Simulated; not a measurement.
What HF and r²SCAN cost for GaSiNH8O3

GaSiNH8O3 (SMILES [OH][GaH2-][NH2+][SiH](O)O) has 14 atoms, and is taken here as neutral and with spin multiplicity 1. A run at the r²SCAN-D4/def2-SVP level (146 basis functions) took 3.9 s, on 2 threads of an Intel Xeon Platinum 8259CL (Cascade Lake). Every run below took under ten seconds.

Neighbour distances include: Ga–O 1.77 Å, Ga–N 2.11 Å, Si–O 1.60 to 1.62 Å, Si–N 1.79 Å. Single points, computed with an electronic-structure code. Hardware for each run: 2 threads of an Intel Xeon Platinum 8259CL (Cascade Lake).

Method     Basis                     Energy (hartree)  HOMO–LUMO gap (eV)  Wall time  Notes
r²SCAN-D4  def2-SVP (146 functions)  −2499.01677       6.42                3.9 s      no search from other starts
HF         STO-3G (55 functions)     −2466.49835       –                   0.70 s

No cost ratio is given, since the runs differ in settings.

The r²SCAN-D4/def2-SVP run was launched with:
    dft run input.yaml --threads 2 --pin off --max-ram 6090MiB --events-out events.jsonl --progress --plain --runs-dir runs

Each time is the wall time of a single run on a host shared with other jobs, which makes it rough. The program was a development build of December 2026, and later builds may differ in speed. Unless noted, its times include a search for a lower state from other starts. The results hold for the settings shown, and need not be converged.
